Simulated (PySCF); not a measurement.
[The picture that belongs here is missing.]

*C$_{3}$H$_{5}$, doublet, SMILES `[CH2]C=C`. Three fields in the molecular plane. (b): solid green lines positive, dashed magenta lines negative.*

Level of theory: r2SCAN/6-31G* (PySCF), at a geometry from GFN2-xTB.

Cartesian coordinates (Å):

```
C1       1.2130    0.1962    0.0000
C2      -0.0000   -0.4452    0.0000
C3      -1.2130    0.1963    0.0000
H4       2.1392   -0.3482    0.0000
H5       1.2693    1.2707    0.0000
H6      -0.0003   -1.5287    0.0000
H7      -2.1392   -0.3481    0.0000
H8      -1.2692    1.2708    0.0000
```

**The panels show, in some order, the electron density, negative Laplacian of the density, −∇²ρ and localised orbital locator (LOL). Which is which?**

(a) is the electron density: it is positive everywhere and peaks at the nuclei. (b) is the negative Laplacian of the density, −∇²ρ: shells alternate in sign around each nucleus and valence concentrations outline bonds and lone pairs. (c) is the localised orbital locator (LOL): it runs from 0 to 1, peaks in bonds and lone pairs and fades smoothly outside.
